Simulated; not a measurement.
# How long does CCSD(T) take for C2H6Cl2NSc?

C2H6Cl2NSc has 12 atoms, and is taken here as neutral and with spin multiplicity 1. A run at the CCSD(T)/def2-SVP level (139 basis functions) needed 33 s, on 4 threads of an Intel Xeon at 2.7 GHz. Every run below took under a minute.

Neighbour distances include: Sc–Cl 2.31 Å, Sc–N 1.94 Å, Sc–C 2.99 Å, C–N 1.45 Å. Single points, computed with an electronic-structure code. Hardware for each run: 4 threads of an Intel Xeon at 2.7 GHz.

| Method | Basis | Energy (hartree) | Correlation energy (hartree) | HOMO–LUMO gap (eV) | Dipole (D) | Wall time | Notes |
| --- | --- | --- | --- | --- | --- | --- | --- |
| LDA | def2-TZVPP (325 functions) | −1809.85436 | – | 2.53 | – | 3.5 s |  |
| BLYP-D4 | def2-TZVPP (325 functions) | −1815.93660 | – | 2.52 | – | 4.6 s |  |
| B97M-V | def2-TZVPP (325 functions) | −1815.52831 | – | 3.01 | – | 16 s |  |
| r²SCAN-D4 | def2-TZVPP (325 functions) | −1815.79756 | – | 3.08 | 3.41 | 11 s | also forces |
| HSE06-D4 | def2-TZVPP (325 functions) | −1815.28585 | – | 3.96 | – | 11 s |  |
| PBE0-D4 | def2-TZVPP (325 functions) | −1815.31784 | – | 4.73 | – | 9.0 s |  |
| r²SCANh-D4 | def2-TZVPP (325 functions) | −1815.78113 | – | 3.86 | – | 11 s |  |
| B2PLYP | def2-TZVPP (325 functions) | −1815.42713 | – | – | – | 20 s | 18 frozen orbitals |
| MP2 | def2-TZVPP (325 functions) | −1813.96833 | −1.23609 | – | – | 17 s | 18 frozen orbitals |
| RPA@PBE | def2-TZVPP (325 functions) | −1814.65067 | −2.01997 | – | – | 19 s | 18 frozen orbitals |
| CCSD(T) | def2-SVP (139 functions) | −1813.20463 | −1.03398 | – | – | 33 s | 18 frozen orbitals |

With matching settings and hardware, B2PLYP/def2-TZVPP took about 5.8 times as long as LDA/def2-TZVPP, MP2/def2-TZVPP about 4.9 times and RPA@PBE/def2-TZVPP about 5.3 times. No ratio to LDA/def2-TZVPP is drawn for r²SCAN-D4/def2-TZVPP or CCSD(T)/def2-SVP, since the runs differ in settings.

The CCSD(T)/def2-SVP run was launched with `dft run in.yaml --threads 4 --pin off --events-out ev --progress --plain --max-ram 11315MiB`.

Times are wall-clock times, each measured once on a shared host, where other jobs can slow it. The program was a development build of December 2026, and later builds may differ in speed. Unless noted, its times include a search for a lower state from other starts. Results belong to these settings; their convergence is not shown here.
